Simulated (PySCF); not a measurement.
# C3H12NO3Tm at 2 levels of theory: results, times and hardware

C3H12NO3Tm has 20 atoms, and is taken here as neutral and with spin multiplicity 1. A run at the B3LYP level (191 basis functions) needed 16 s in PySCF, on 4 threads of an Arm Neoverse V2, building on an earlier run. Every run below took under a minute.

Neighbour distances include: Tm–O 2.04 Å, Tm–N 2.47 Å, C–O 1.37 Å, N–H 1.02 Å. Single points with forces, run with PySCF 2.14.0. Settings: Tm lcecp-1-SVP with ECP58, O def2-SVP, C def2-SVP, H def2-SVP, N def2-SVP (191 functions); density fitting; 12 f electrons in the core, outside the multiplicity; started from an earlier run. Each one ran with 4 threads of an Arm Neoverse V2.

| Method | Energy (hartree) | HOMO–LUMO gap (eV) | Dipole (D) | Wall time |
| --- | --- | --- | --- | --- |
| HF | −437.92053 | 12.36 | 4.94 | 6.7 s |
| B3LYP | −440.71500 | 5.61 | 4.83 | 16 s |

No ratio is drawn from the two times, because of a start from an earlier run.

The B3LYP run was launched with `OMP_NUM_THREADS=4 python run.py`.

Each time is the wall time of a single run on a shared host, where other jobs can slow it. Results belong to these settings; their convergence is not shown here.
